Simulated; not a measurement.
# AlSnSiH4F: results and run times by method

AlSnSiH4F has 8 atoms, and is taken here as neutral and with spin multiplicity 1. A run at the r²SCAN-D4/def2-SVP level (96 basis functions) finished in 1.8 s, on 1 thread of an Intel Xeon 6975P-C (Granite Rapids). Every run below took under ten seconds.

Neighbour distances include: Sn–Si 2.48 Å, Al–Sn 2.64 Å, Al–F 1.66 Å, Sn–H 2.09 Å. Single points, run with an electronic-structure code. Each run used 1 thread of an Intel Xeon 6975P-C (Granite Rapids).
- r²SCAN-D4 (def2-SVP, 96 functions; no search from other starts; core potential): 1.8 s; energy −848.23550 hartree, HOMO–LUMO gap 2.54 eV
- HF (STO-3G, 54 functions): 0.54 s; energy −6588.18560 hartree

No cost ratio is given, since the runs differ in settings.

The r²SCAN-D4/def2-SVP run was launched with `dft run input.yaml --threads 1 --pin off --max-ram 2610MiB --events-out events.jsonl --progress --plain --runs-dir runs`.

Each time is the wall time of a single run on a shared host, where other jobs can slow it. The program was a development build of December 2026, and later builds may differ in speed. Unless noted, its times include a search for a lower state from other starts. Results belong to these settings; their convergence is not shown here.
